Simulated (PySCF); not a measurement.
# The cost of calculations on C4H13BSi

C4H13BSi (SMILES CCB([SiH3])CC) has 19 atoms, and is taken here as neutral and with spin multiplicity 1. An NMR calculation at the PBE0/pcSseg-1 level (174 basis functions) needed 88 s in PySCF, on 1 thread of an Intel Xeon at 2.5 GHz. Every run below took under five minutes.

Neighbour distances include: B–Si 2.04 Å, C–C 1.54 Å, B–C 1.57 Å, Si–H 1.50 Å. NMR calculations, computed with PySCF 2.14.0 (with in-house routines). Settings: pcSseg-1 (174 functions); density fitting. Each run used 1 thread of an Intel Xeon at 2.5 GHz.
- KT2: 91 s; mean C shielding 165.6 ppm, mean H shielding 29.40 ppm, HOMO–LUMO gap 3.94 eV
- PBE0 (also field gradients and fields on a grid): 88 s; mean C shielding 168.0 ppm, mean H shielding 29.53 ppm, HOMO–LUMO gap 6.09 eV

No cost ratio is given, since the runs differ in settings.

Times are wall-clock times, each measured once on a shared host, where other jobs can slow it. The results hold for the settings shown, and need not be converged.
